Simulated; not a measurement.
# The cost of calculations on LiTbSe2

The system is a crystal of composition LiTbSe2. A run at the r²SCAN level (4 atoms, 12×12×12 k mesh) needed 5.3 min, on 1 thread of an Intel Xeon 6975P-C (Granite Rapids). Every run below took under ten minutes.

Cell: 4 atoms, space group R-3m, edges of 6.882 Å, angles of 34.4°, 23.21 Å³ per atom. Single points with forces and stress, run with an electronic-structure code. Settings: spin-polarised.

| Method | Basis | k mesh | Gap (eV) | Pressure (GPa) | Net moment (μB) | Wall time | Hardware | Notes |
| --- | --- | --- | --- | --- | --- | --- | --- | --- |
| PBE | PAW, 420 eV | 8×8×8 | 0.39 | 0.8 | 6.00 | 25 s | 2 threads, Arm Neoverse V2 |  |
| r²SCAN | PAW, 500 eV | 12×12×12 | 1.29 | 0.3 | 6.00 | 5.3 min | 1 thread, Intel Xeon 6975P-C (Granite Rapids) | also populations and analysis of states |

No cost ratio is given, since the runs differ in hardware and settings.

The r²SCAN run was launched with `dft run input.yaml --threads 1 --pin off --max-ram 3072MiB --backend cpu --events-out ev --progress --plain --runs-dir out`.

Each time is the wall time of a single run on a host shared with other jobs, which makes it rough. The times of the program are those of a development build of December 2026. With spin, its times can include a search for a lower state. Gaps are read on the k mesh, which can miss the band edges. Some runs may not have reached the lowest state. The results hold for the settings shown, and need not be converged.
